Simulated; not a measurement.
# Mg32AlO32: results and run times by method

The system is a supercell of composition Mg32AlO32. A run at the HSE06 level (65 atoms, 1×1×1 shifted k mesh) finished in 17 s, on one NVIDIA GB200 GPU and 8 threads of an Arm Neoverse V2. Every run below took under a minute.

Cell: 65 atoms, edges of 8.429 Å, angles of 90°, 9.21 Å³ per atom. Single point with forces, populations and analysis of states, computed with an electronic-structure code. Settings: plane waves to 420 eV with PAW; a 1×1×1 shifted k mesh; spin-polarised; symmetry off. HSE06 took 17 s on one NVIDIA GB200 GPU and 8 threads of an Arm Neoverse V2. Result: gap 0.43 eV, largest force 0.170 eV/Å, net moment 1.00 μB.

At one k point in this cell, the results of HSE06 may be off.

Starting cell: 65 atoms, edges of 8.429 Å, angles of 90°, 9.21 Å³ per atom. Its atoms' positions may differ from those above. Relaxation of the atoms, run with an electronic-structure code. Further output: populations. Settings: plane waves to 420 eV with PAW; a 1×1×1 shifted k mesh; spin-polarised; symmetry off. PBEsol took 14 s on one NVIDIA GB200 GPU and 8 threads of an Arm Neoverse V2. Result: gap 0.07 eV, net moment 0.95 μB.

The HSE06 run was launched with `dft run in.yaml --threads 8 --pin off --max-ram 118750MiB --runs-dir r --events-out ev --progress --plain --backend cuda --devices 0, --max-vram 170GiB`.

Each time is the wall time of a single run on a host shared with other jobs, which makes it rough. Other jobs may have used the GPU too. The program was a development build of December 2026, and later builds may differ in speed. With spin, its times can include a search for a lower state. Gaps lie between the cell's highest filled and lowest empty level on the k mesh. The 1×1×1 mesh is coarse, and a denser one would cost more. The results hold for the settings shown, and need not be converged.
